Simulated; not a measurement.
# Timings for CuSi127: PBE, HSE06 and more

The system is a supercell of composition CuSi127 with a charge of +1 per cell. A run at the HSE06 level (128 atoms, 1×1×1 shifted k mesh) took 2.0 min, on one NVIDIA H100 GPU and 4 threads of an AMD EPYC 7R13 (Zen 3), building on an earlier run. Every run below took under five minutes.

Cell: 128 atoms, edges of 15.471 Å, angles of 60°, 20.46 Å³ per atom. Single points with forces, computed with an electronic-structure code. Settings: spin-polarised; total moment held. Hardware for each run: one NVIDIA H100 GPU and 4 threads of an AMD EPYC 7R13 (Zen 3).
- PBE (plane waves to 420 eV with PAW (an earlier set); 2×2×2 shifted mesh; started from an earlier run; also populations, field gradients and analysis of states): 48 s; no gap, largest force 0.209 eV/Å, net moment 2.00 μB
- r²SCAN (plane waves to 500 eV with PAW (an earlier set); 2×2×2 shifted mesh): 17 s; no gap, largest force 0.255 eV/Å, net moment 2.00 μB
- HSE06 (plane waves to 420 eV with PAW (an earlier set); 1×1×1 shifted mesh; started from an earlier run; also populations, field gradients and analysis of states): 2.0 min; largest force 0.354 eV/Å

No ratio to PBE is drawn for r²SCAN or HSE06, since the runs differ in settings. At one k point in this cell, the results of HSE06 may be off.

Times are wall-clock times, each measured once on a shared host, where other jobs can slow it. Other jobs may have used the GPU too. The times of the program are those of a development build of December 2026. With spin, its times can include a search for a lower state. Results belong to these settings; their convergence is not shown here.
